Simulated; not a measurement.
# Timings for C6H6: r²SCAN, CCSD(T) and more

C6H6 (SMILES C#CCC#CC) has 12 atoms, and is taken here as neutral and with spin multiplicity 1. A run at the CCSD(T)/def2-SVP level (114 basis functions) needed 17 s, on 2 threads of an Arm Neoverse V1. Every run below took under a minute.

Neighbour distances: C–C 1.21 to 1.47 Å, C–H 1.07 to 1.11 Å. Single points, run with an electronic-structure code. Each one ran with 2 threads of an Arm Neoverse V1.

| Method | Basis | Energy (hartree) | Correlation energy (hartree) | Wall time | Notes |
| --- | --- | --- | --- | --- | --- |
| MP2 | def2-TZVPP (270 functions) | −231.59945 | −0.94062 | 8.1 s | 6 frozen orbitals |
| CCSD(T) | def2-SVP (114 functions) | −231.26090 | −0.85716 | 17 s | 6 frozen orbitals |

No cost ratio is given, since the runs differ in settings.

Another geometry was used too. Neighbour distances: C–C 1.20 to 1.46 Å, C–H 1.05 to 1.10 Å. Single point, run with an electronic-structure code. Settings: def2-SVP (114 functions); no search from other starts. r²SCAN-D4 took 2.3 s on 2 threads of an Arm Neoverse V1. Result: energy −231.78622 hartree, HOMO–LUMO gap 6.61 eV.

The CCSD(T)/def2-SVP run was launched with `dft run input.yaml --threads 2 --pin off --max-ram 5220MiB --events-out events.jsonl --progress --plain --runs-dir runs`.

Each time is the wall time of a single run on a host shared with other jobs, which makes it rough. The program was a development build of December 2026, and later builds may differ in speed. Unless noted, its times include a search for a lower state from other starts. Results belong to these settings; their convergence is not shown here.
